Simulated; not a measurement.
# How long does PBE0 take for Si6H3?

Si6H3 has 9 atoms, and is taken here as neutral and with spin multiplicity 2. A run at the PBE0-D4/def2-TZVP level (240 basis functions) finished in 26 s, on 4 threads of an Arm Neoverse V2. Every run below took under a minute.

Neighbour distances: Si–Si 2.31 to 2.70 Å, Si–H 1.48 to 1.49 Å. Single points, computed with an electronic-structure code. Settings: def2-TZVP (240 functions); unrestricted; no search from other starts. Each one ran with 4 threads of an Arm Neoverse V2.
- PBE-D4 (started from an earlier run): 8.5 s; energy −1737.88798 hartree
- LC-ωPBE (started from an earlier run): 19 s; energy −1738.11403 hartree
- PBE0-D4: 26 s; energy −1738.03076 hartree

No ratio to PBE-D4 is drawn for LC-ωPBE or PBE0-D4, because of different settings or a start from an earlier run.

The PBE0-D4 run was launched with `dft run in.yaml --threads 4 --pin off --events-out ev --progress --plain --max-ram 4787MiB`.

Each time is the wall time of a single run on a shared host, where other jobs can slow it. The program was a development build of December 2026, and later builds may differ in speed. The results hold for the settings shown, and need not be converged.
